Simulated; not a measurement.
# The cost of calculations on C8H16

C8H16 (SMILES CC(C)C=CC(C)C) has 24 atoms, and is taken here as neutral and with spin multiplicity 1. A run at the CCSD(T)/def2-TZVPP level (472 basis functions) took 35 s, on one NVIDIA H100 GPU and 5 threads of an AMD EPYC 7R13 (Zen 3).

Neighbour distances: C–C 1.33 to 1.53 Å, C–H 1.09 to 1.10 Å. Single points, run with an electronic-structure code. Each one ran with one NVIDIA H100 GPU and 5 threads of an AMD EPYC 7R13 (Zen 3).

| Method | Basis | Energy (hartree) | Correlation energy (hartree) | HOMO–LUMO gap (eV) | Dipole (D) | Wall time | Notes |
| --- | --- | --- | --- | --- | --- | --- | --- |
| LDA | def2-TZVPP (472 functions) | −311.59589 | – | 5.40 | – | 11 s |  |
| revPBE-D4 | def2-TZVPP (472 functions) | −314.54982 | – | 5.48 | – | 12 s |  |
| B97M-V | def2-TZVPP (472 functions) | −314.60648 | – | 5.94 | – | 22 s |  |
| r²SCAN-D4 | def2-TZVPP (472 functions) | −314.39493 | – | 5.89 | 0.16 | 18 s | also forces |
| HSE06-D4 | def2-TZVPP (472 functions) | −314.19251 | – | 6.78 | – | 11 s |  |
| PBE0-D4 | def2-TZVPP (472 functions) | −314.21403 | – | 7.56 | – | 18 s |  |
| r²SCAN0-D4 | def2-TZVPP (472 functions) | −314.37322 | – | 7.84 | – | 8.5 s |  |
| B2PLYP | def2-TZVPP (472 functions) | −314.28456 | – | – | – | 8.5 s | 8 frozen orbitals |
| MP2 | def2-QZVPP (936 functions) | −313.85009 | −1.47067 | – | – | 18 s | 8 frozen orbitals |
| RPA@PBE | def2-TZVPP (472 functions) | −314.61735 | −2.32626 | – | – | 24 s | 8 frozen orbitals |
| CCSD(T) | def2-TZVPP (472 functions) | −313.89280 | −1.52790 | – | – | 35 s | 8 frozen orbitals |

No ratio to LDA/def2-TZVPP is drawn for the higher levels, because of different settings or a GPU on a shared host. A busy host probably lengthened several of these runs.

The CCSD(T)/def2-TZVPP run was launched with `dft run in.yaml --threads 5 --pin off --events-out ev --progress --plain --max-ram 66560MiB --backend cuda --devices 0, --max-vram 37GiB`.

Each time is the wall time of a single run on a host shared with other jobs, which makes it rough. Other jobs may have used the GPU too. The times of the program are those of a development build of December 2026. Unless noted, its times include a search for a lower state from other starts. The results hold for the settings shown, and need not be converged.
